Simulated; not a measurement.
# How long does PBE0 take for ZrH3O3Cl?

ZrH3O3Cl has 8 atoms, and is taken here as neutral and with spin multiplicity 1. A geometry optimisation at the PBE0-D4/def2-TZVP level (188 basis functions) needed 64 s, on 4 threads of an Arm Neoverse N1. Every run below took under five minutes.

Neighbour distances: Zr–Cl 2.28 Å, Zr–O 1.87 Å, Zr–H 2.51 Å, O–H 0.96 to 0.97 Å. Single points, run with an electronic-structure code. Hardware for each run: 2 threads of an Arm Neoverse V2.

| Method | Basis | Energy (hartree) | HOMO–LUMO gap (eV) | Wall time | Notes |
| --- | --- | --- | --- | --- | --- |
| r²SCAN-D4 | def2-SVP (106 functions) | −734.55875 | 6.87 | 2.1 s | no search from other starts; core potential |
| HF | STO-3G (54 functions) | −4181.41216 | – | 0.38 s |  |

No ratio is drawn from the two times, since the runs differ in settings.

Neighbour distances at the start: Zr–Cl 2.28 Å, Zr–O 1.87 to 1.88 Å, Zr–H 2.50 Å, O–H 0.96 to 0.97 Å. Geometry optimisation, run with an electronic-structure code. Settings: def2-TZVP (188 functions); core potential. PBE0-D4 took 64 s on 4 threads of an Arm Neoverse N1. Result: energy −734.73486 hartree, dipole 3.85 D.

The PBE0-D4/def2-TZVP run was launched with `dft run in.yaml --threads 4 --pin off --events-out ev --progress --plain --max-ram 10444MiB`.

Each time is the wall time of a single run on a host shared with other jobs, which makes it rough. The times of the program are those of a development build of December 2026. Unless noted, its times include a search for a lower state from other starts. The results hold for the settings shown, and need not be converged.
